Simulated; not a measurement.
# The cost of calculations on Sr4S4

Sr4S4 has 8 atoms, and is taken here with a charge of −1 and with spin multiplicity 2. A run at the PBE0-D4/def2-TZVPD level (316 basis functions) took 44 s, on 4 threads of an Arm Neoverse V1. Every run below took under five minutes.

Neighbour distances: Sr–Sr 4.85 to 4.87 Å, Sr–S 2.70 Å. Single points, computed with an electronic-structure code. Settings: def2-TZVPD (316 functions); unrestricted; no search from other starts; core potential. Each one ran with 4 threads of an Arm Neoverse V1.
- PBE-D4 (started from an earlier run): 19 s; energy −1715.44650 hartree
- B97M-V (started from an earlier run): 72 s; energy −1715.79724 hartree
- PBE0-D4: 44 s; energy −1715.54361 hartree

No ratio to PBE-D4 is drawn for B97M-V or PBE0-D4, because of different settings or a start from an earlier run. The highest filled level lies above zero in at least one run, where the extra charge is then held only by the finite basis.

The PBE0-D4 run was launched with `dft run in.yaml --threads 4 --pin off --events-out ev --progress --plain --max-ram 4787MiB`.

Times are wall-clock times, each measured once on a host shared with other jobs, which makes it rough. The times of the program are those of a development build of December 2026. Results belong to these settings; their convergence is not shown here.
